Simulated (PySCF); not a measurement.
How long does PBE0 take for C3H5N2PS?

C3H5N2PS (SMILES CSc1[nH]ncp1) has 12 atoms, and is taken here as neutral and with spin multiplicity 1. An NMR calculation at the PBE0/pcSseg-1 level (158 basis functions) finished in 8.8 s in PySCF, on 1 thread of an AMD EPYC 9R45 (Zen 5).

Neighbour distances include: C–S 1.74 to 1.81 Å, C–P 1.74 to 1.76 Å, N–N 1.32 Å, C–N 1.30 to 1.35 Å. NMR calculations, run with PySCF 2.14.0 (with in-house routines). Settings: density fitting.

Method  Basis                      Mean C shielding (ppm)  Mean H shielding (ppm)  HOMO–LUMO gap (eV)  Wall time  Hardware                         Notes
B97-D   def2-TZVP (259 functions)  64.5                    26.52                   3.93                28 s       1 thread, Arm Neoverse V2        continuum solvent, chloroform; also field gradients and a triplet excitation
PBE0    pcSseg-1 (158 functions)   62.2                    26.36                   5.84                8.8 s      1 thread, AMD EPYC 9R45 (Zen 5)

No ratio is drawn from the two times, since the runs differ in hardware and settings.

Times are wall-clock times, each measured once on a shared host, where other jobs can slow it. The results hold for the settings shown, and need not be converged.
